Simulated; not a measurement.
# Timings for ZnSi18N24: PBEsol and HSE06

The system is a supercell of composition ZnSi18N24 with a charge of −1 per cell. A run at the HSE06 level (43 atoms, 1×1×1 shifted k mesh) took 93 s, on 7 threads of an Arm Neoverse V2.

Cell: 43 atoms, edges of 7.625, 7.625 and 8.731 Å, angles of 90°, 90° and 120°, 10.22 Å³ per atom. Single point with forces, populations and analysis of states, run with an electronic-structure code. Settings: plane waves to 420 eV with PAW; a 1×1×1 shifted k mesh; spin-polarised; symmetry off. HSE06 took 93 s on 7 threads of an Arm Neoverse V2. Result: gap 1.35 eV, largest force 0.155 eV/Å, net moment 1.00 μB.

At one k point in this cell, the results of HSE06 may be off.

Starting cell: 43 atoms, edges of 7.625, 7.625 and 8.731 Å, angles of 90°, 90° and 120°, 10.22 Å³ per atom. Its atoms' positions may differ from those above. Relaxation of the atoms, run with an electronic-structure code. Further output: populations. Settings: plane waves to 420 eV with PAW; a 1×1×1 shifted k mesh; spin-polarised; symmetry off. PBEsol took 61 s on 7 threads of an Arm Neoverse V2. Result: gap 0.49 eV, net moment 1.00 μB.

The HSE06 run was launched with `dft run in.yaml --threads 7 --pin off --max-ram 13300MiB --runs-dir r --events-out ev --progress --plain`.

Times are wall-clock times, each measured once on a host shared with other jobs, which makes it rough. The program was a development build of December 2026, and later builds may differ in speed. With spin, its times can include a search for a lower state. Gaps lie between the cell's highest filled and lowest empty level on the k mesh. The 1×1×1 mesh is coarse, and a denser one would cost more. The results hold for the settings shown, and need not be converged.
